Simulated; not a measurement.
# Timings for CH4InSi: HF and r²SCAN

CH4InSi has 7 atoms, and is taken here as neutral and with spin multiplicity 2. A run at the r²SCAN-D4/def2-SVP level (78 basis functions) needed 5.1 s, on 1 thread of an Intel Xeon Platinum 8259CL (Cascade Lake). Every run below took under ten seconds.

Neighbour distances include: In–Si 3.14 Å, In–C 2.31 Å, Si–C 1.77 Å, Si–H 1.54 Å. No bond of normal length joins CH2InSi, H and H, which come within 0.82 Å. Single points, run with an electronic-structure code. Settings: unrestricted. Each run used 1 thread of an Intel Xeon Platinum 8259CL (Cascade Lake).

| Method | Basis | Energy (hartree) | Wall time | Notes |
| --- | --- | --- | --- | --- |
| r²SCAN-D4 | def2-SVP (78 functions) | −519.89588 | 5.1 s | no search from other starts; core potential |
| HF | STO-3G (45 functions) | −6007.97723 | 6.3 s |  |

No cost ratio is given, since the runs differ in settings. ⟨S²⟩ of the unrestricted determinant reaches 1.17, against 0.75 for a pure spin state.

The r²SCAN-D4/def2-SVP run was launched with `dft run input.yaml --threads 1 --pin off --max-ram 2610MiB --events-out events.jsonl --progress --plain --runs-dir runs`.

Each time is the wall time of a single run on a shared host, where other jobs can slow it. The program was a development build of December 2026, and later builds may differ in speed. Unless noted, its times include a search for a lower state from other starts. The results hold for the settings shown, and need not be converged.
